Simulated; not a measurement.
How long does CCSDT(Q) take for C2HGa?

C2HGa has 4 atoms, and is taken here with a charge of +1 and with spin multiplicity 4, which need not be its ground state. A run at the CCSDT(Q)/cc-pVDZ level (60 basis functions) finished in 50 s, on 1 thread of an Intel Xeon 6975P-C (Granite Rapids).

Neighbour distances: Ga–C 1.93 Å, C–C 1.23 Å, Ga–H 1.59 Å. Single points, computed with an electronic-structure code. Settings: cc-pVDZ (60 functions). Each one ran with 1 thread of an Intel Xeon 6975P-C (Granite Rapids).

Method    Energy (hartree)  Correlation energy (hartree)  Wall time  Notes
PBE       −2000.63133       –                             6.0 s      unrestricted
r²SCAN    −2000.97246       –                             8.5 s      unrestricted
HF        −1999.02212       –                             3.7 s      unrestricted
HSE06     −2000.67055       –                             2.7 s      unrestricted
PBE0      −2000.67492       –                             2.7 s      unrestricted
ωB97M-V   −2000.88729       –                             10 s       unrestricted
B2PLYP    −2000.52600       –                             7.0 s      16 frozen orbitals; unrestricted
MP2       −1999.23937       −0.23078                      1.6 s      11 frozen orbitals; restricted open-shell; no search from other starts; also forces
RPA@PBE   −1999.38037       −0.41527                      8.0 s      16 frozen orbitals; unrestricted
CCSD(T)   −1999.26774       −0.24562                      17 s       16 frozen orbitals; unrestricted
CCSDT(Q)  −1999.27127       −0.24915                      50 s       16 frozen orbitals; unrestricted

No ratio to PBE is drawn for the higher levels, because of different settings or searches for a lower state. ⟨S²⟩ of the unrestricted determinant reaches 3.95, against 3.75 for a pure spin state. CCSDT(Q) lies 3.53 millihartree below CCSD(T). The T1 diagnostic reaches 0.054, so coupled cluster is less dependable here than usual.

The CCSDT(Q) run was launched with:
    dft run in.yaml --threads 1 --pin off --events-out ev --progress --plain --max-ram 2393MiB

Each time is the wall time of a single run on a shared host, where other jobs can slow it. The program was a development build of December 2026, and later builds may differ in speed. Unless noted, its times include a search for a lower state from other starts. The results hold for the settings shown, and need not be converged.
